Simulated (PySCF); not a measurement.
# C5H3N3O at 2 levels of theory: results, times and hardware

C5H3N3O (SMILES C#Cc1noc(N=C)n1) has 12 atoms, and is taken here as neutral and with spin multiplicity 1. A run at the B3LYP/def2-SVP level (141 basis functions) took 6.5 s in PySCF, on 1 thread of an Arm Neoverse V2. Every run below took under a minute.

Neighbour distances include: N–O 1.36 Å, C–O 1.36 Å, C–N 1.26 to 1.37 Å, C–C 1.20 to 1.41 Å. NMR calculation, run with PySCF 2.14.0 (with in-house routines). Settings: pcSseg-1 (168 functions); density fitting; continuum solvent, tetrahydrofuran. WP04 took 17 s on 1 thread of an Arm Neoverse V2. Result: mean C shielding 37.9 ppm, mean H shielding 25.41 ppm, HOMO–LUMO gap 4.63 eV.

The geometry is the same as above. Single point, computed with PySCF 2.14.0 (with in-house routines). Settings: def2-SVP (141 functions); density fitting; continuum solvent, tetrahydrofuran. B3LYP took 6.5 s on 1 thread of an Arm Neoverse V2. Result: energy −431.34931 hartree, HOMO–LUMO gap 5.22 eV, dipole 2.86 D.

Times are wall-clock times, each measured once on a host shared with other jobs, which makes it rough. Results belong to these settings; their convergence is not shown here.
